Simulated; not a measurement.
# C50H24F6: results and run times by method

C50H24F6 (SMILES FC(F)(F)C#Cc1ccc(C#Cc2ccc(C#Cc3ccc(C#Cc4ccc(C#Cc5ccc(C#Cc6ccc(C(F)(F)F)cc6)cc5)cc4)cc3)cc2)cc1) has 80 atoms, and is taken here as neutral and with spin multiplicity 1. A run at the PBE0-D4/def2-SVP level (904 basis functions) finished in 14 s, on one NVIDIA H100 GPU and 4 threads of an AMD EPYC 7R13 (Zen 3), building on an earlier run. Every run below took under a minute.

Neighbour distances: C–F 1.35 to 1.36 Å, C–C 1.23 to 1.51 Å, C–H 1.10 Å. Single points, run with an electronic-structure code. Settings: def2-SVP (904 functions); no search from other starts; density fitting; started from an earlier run. Hardware for each run: one NVIDIA H100 GPU and 4 threads of an AMD EPYC 7R13 (Zen 3).

| Method | Energy (hartree) | HOMO–LUMO gap (eV) | Dipole (D) | Wall time | Notes |
| --- | --- | --- | --- | --- | --- |
| PBE-D4 | −2513.88728 | 1.82 | 1.68 | 9.0 s | also forces |
| r²SCAN-D4 | −2515.38271 | 1.98 | – | 8.5 s |  |
| PBE0-D4 | −2513.98709 | 3.15 | 1.59 | 14 s | also forces |

No ratio to PBE-D4 is drawn for r²SCAN-D4 or PBE0-D4, because of different settings or a start from an earlier run.

The PBE0-D4 run was launched with `dft run in.yaml --threads 4 --pin off --events-out ev --progress --plain --max-ram 41984MiB --backend cuda --devices 0, --max-vram 37GiB`.

Each time is the wall time of a single run on a shared host, where other jobs can slow it. Other jobs may have used the GPU too. The times of the program are those of a development build of December 2026. The results hold for the settings shown, and need not be converged.
